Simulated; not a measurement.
# Timings for C5H4O3S: r²SCAN, CCSD(T) and more

C5H4O3S (SMILES COC(=O)C(=C=S)C=O) has 13 atoms, and is taken here as neutral and with spin multiplicity 1. A run at the CCSD(T)/def2-SVP level (150 basis functions) needed 63 s, on 4 threads of an Arm Neoverse V1. Every run below took under five minutes.

Neighbour distances: C–S 1.54 Å, C–O 1.21 to 1.43 Å, C–C 1.33 to 1.50 Å, C–H 1.10 to 1.12 Å. Single points, computed with an electronic-structure code. Each one ran with 4 threads of an Arm Neoverse V1.
- MP2 (def2-TZVPP, 346 functions; 13 frozen orbitals): 14 s; energy −815.55873 hartree, correlation energy −1.63778 hartree
- CCSD(T) (def2-SVP, 150 functions; 13 frozen orbitals): 63 s; energy −814.70295 hartree, correlation energy −1.40709 hartree

No ratio is drawn from the two times, since the runs differ in settings.

Another geometry was used too. Neighbour distances: C–S 1.54 Å, C–O 1.20 to 1.42 Å, C–C 1.32 to 1.48 Å, C–H 1.09 to 1.10 Å. Single point, computed with an electronic-structure code. Settings: def2-SVP (150 functions); no search from other starts. r²SCAN-D4 took 2.6 s on 4 threads of an Arm Neoverse V1. Result: energy −816.08708 hartree.

The CCSD(T)/def2-SVP run was launched with `dft run input.yaml --threads 4 --pin off --max-ram 7830MiB --events-out events.jsonl --progress --plain --runs-dir runs`.

Each time is the wall time of a single run on a host shared with other jobs, which makes it rough. The times of the program are those of a development build of December 2026. Unless noted, its times include a search for a lower state from other starts. Results belong to these settings; their convergence is not shown here.
